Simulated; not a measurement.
# Timings for Na31InF32: PBEsol and HSE06

The system is a supercell of composition Na31InF32 with a charge of +2 per cell. A run at the HSE06 level (64 atoms, 1×1×1 shifted k mesh) finished in 11 s, on one NVIDIA GB200 GPU and 8 threads of an Arm Neoverse V2.

Cell: 64 atoms, edges of 9.260 Å, angles of 90°, 12.41 Å³ per atom. Single point with forces, populations and analysis of states, computed with an electronic-structure code. Settings: plane waves to 420 eV with PAW; a 1×1×1 shifted k mesh; no spin polarisation; symmetry off. HSE06 took 11 s on one NVIDIA GB200 GPU and 8 threads of an Arm Neoverse V2. Result: gap 7.38 eV, largest force 0.108 eV/Å.

Starting cell: 64 atoms, edges of 9.260 Å, angles of 90°, 12.41 Å³ per atom. Its atoms' positions may differ from those above. Relaxation of the atoms, run with an electronic-structure code. Further output: populations. Settings: plane waves to 420 eV with PAW; a 1×1×1 shifted k mesh; no spin polarisation; symmetry off. PBEsol took 4.1 s on one NVIDIA GB200 GPU and 8 threads of an Arm Neoverse V2. Result: gap 5.10 eV.

The HSE06 run was launched with `dft run in.yaml --threads 8 --pin off --max-ram 118750MiB --runs-dir r --events-out ev --progress --plain --backend cuda --devices 0, --max-vram 170GiB`.

Each time is the wall time of a single run on a host shared with other jobs, which makes it rough. Other jobs may have used the GPU too. The times of the program are those of a development build of December 2026. Gaps lie between the cell's highest filled and lowest empty level on the k mesh. Results belong to these settings; their convergence is not shown here.
